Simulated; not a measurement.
# How long does PBE0 take for C2CrO2?

C2CrO2 has 5 atoms, and is taken here with a charge of −1 and with spin multiplicity 4, which need not be its ground state. A geometry optimisation at the PBE0/def2-TZVPD level (202 basis functions) finished in 2.4 min, on 4 threads of an Intel Xeon Platinum 8259CL (Cascade Lake).

Neighbour distances at the start: Cr–C 1.90 to 1.91 Å, C–O 1.16 to 1.17 Å. Geometry optimisations, computed with an electronic-structure code. Settings: def2-TZVPD (202 functions); unrestricted. Each run used 4 threads of an Arm Neoverse N1.

| Method | Energy (hartree) | Wall time |
| --- | --- | --- |
| PBE | −1270.78774 | 70 s |
| r²SCAN | −1271.09992 | 5.9 min |

No ratio is drawn from the two times, because of possibly different numbers of steps. ⟨S²⟩ of the unrestricted determinant reaches 3.97, against 3.75 for a pure spin state.

Neighbour distances at the start: Cr–C 1.90 to 1.91 Å, C–O 1.16 to 1.17 Å. Geometry optimisation, computed with an electronic-structure code. Settings: def2-TZVPD (202 functions); unrestricted. PBE0 took 2.4 min on 4 threads of an Intel Xeon Platinum 8259CL (Cascade Lake). Result: energy −1270.74987 hartree.

⟨S²⟩ of the unrestricted determinant reaches 4.41, against 3.75 for a pure spin state.

The PBE0 run was launched with `dft run input.yaml --threads 4 --pin off --max-ram 10240MiB --backend cpu --events-out ev --progress --plain --runs-dir out`.

Each time is the wall time of a single run on a host shared with other jobs, which makes it rough. The times of the program are those of a development build of December 2026. Unless noted, its times include a search for a lower state from other starts. The results hold for the settings shown, and need not be converged.
